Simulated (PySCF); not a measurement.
# CAlClO2: results and run times by method

CAlClO2 (SMILES O=C=O.[Al][Cl]) has 5 atoms, and is taken here as neutral and with spin multiplicity 1. An NMR calculation at the PBE0/pcSseg-2 level (194 basis functions) finished in 18 s in PySCF, on 1 thread of an Arm Neoverse V2. Every run below took under a minute.

Neighbour distances: Al–Cl 2.19 Å, C–O 1.16 Å. No bond of normal length joins AlCl and CO2, which come within 3.04 Å. TDDFT calculation with polarisability, run with PySCF 2.14.0 (with in-house routines). Settings: def2-SVPD (117 functions); density fitting. CAM-B3LYP (6 singlets and 2 triplets) took 8.0 s on 1 thread of an Arm Neoverse V2. Result: lowest singlet excitation 4.75 eV, HOMO–LUMO gap 7.54 eV.

The geometry is the same as above. NMR calculation with field gradients, run with PySCF 2.14.0 (with in-house routines). Settings: pcSseg-2 (194 functions); density fitting. PBE0 took 18 s on 1 thread of an Arm Neoverse V2. Result: mean C shielding 51.3 ppm, HOMO–LUMO gap 5.27 eV.

Each time is the wall time of a single run on a shared host, where other jobs can slow it. The results hold for the settings shown, and need not be converged.
